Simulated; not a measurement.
How long does r²SCAN take for C4H5N3O?

C4H5N3O (SMILES OCc1cnncn1) has 13 atoms, and is taken here as neutral and with spin multiplicity 1. A run at the r²SCAN-D4/def2-SVP level (137 basis functions) finished in 1.9 s, on 4 threads of an Arm Neoverse V1. Every run below took under ten seconds.

Neighbour distances include: C–O 1.40 Å, N–N 1.31 Å, C–N 1.31 to 1.33 Å, C–C 1.40 to 1.50 Å. Single points, run with an electronic-structure code. Hardware for each run: 4 threads of an Arm Neoverse V1.

Method     Basis                     Energy (hartree)  Wall time  Notes
r²SCAN-D4  def2-SVP (137 functions)  −394.34455        1.9 s      no search from other starts
HF         STO-3G (45 functions)     −387.51002        0.18 s

No ratio is drawn from the two times, since the runs differ in settings.

The r²SCAN-D4/def2-SVP run was launched with:
    dft run input.yaml --threads 4 --pin off --max-ram 7830MiB --events-out events.jsonl --progress --plain --runs-dir runs

Each time is the wall time of a single run on a host shared with other jobs, which makes it rough. The program was a development build of December 2026, and later builds may differ in speed. Unless noted, its times include a search for a lower state from other starts. Results belong to these settings; their convergence is not shown here.
